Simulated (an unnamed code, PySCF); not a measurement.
# CH3F2NSi at 2 levels of theory: results, times and hardware

CH3F2NSi has 8 atoms, and is taken here with a charge of +1 and with spin multiplicity 2. A run at the BHLYP-D3(BJ)-ATM/def2-SVP level (89 basis functions) finished in 7.5 s in the unnamed code, on 2 threads of an Arm Neoverse V1.

Neighbour distances: Si–N 1.73 Å, C–F 1.31 to 1.32 Å, C–N 1.22 Å, Si–H 1.48 to 1.49 Å. Single point with forces, computed with the unnamed code. Settings: def2-SVP (89 functions); unrestricted; density fitting. BHLYP-D3(BJ)-ATM took 7.5 s on 2 threads of an Arm Neoverse V1. Result: energy −582.99662 hartree.

Neighbour distances: Si–N 1.73 Å, C–F 1.31 to 1.32 Å, C–N 1.22 Å, Si–H 1.48 to 1.49 Å. Single point, run with PySCF 2.14.0. Settings: ANO-RCC-VTZP (196 functions); unrestricted; sfX2C; HF. Result: energy −582.48744 hartree.

The BHLYP-D3(BJ)-ATM/def2-SVP run was launched with `dft run in.yaml --threads 2 --pin off --events-out ev --progress --plain --max-ram 4352MiB`.

Times are wall-clock times, each measured once on a host shared with other jobs, which makes it rough. The times of the unnamed code are those of a development build of December 2026. Unless noted, its times include a search for a lower state from other starts. The results hold for the settings shown, and need not be converged.
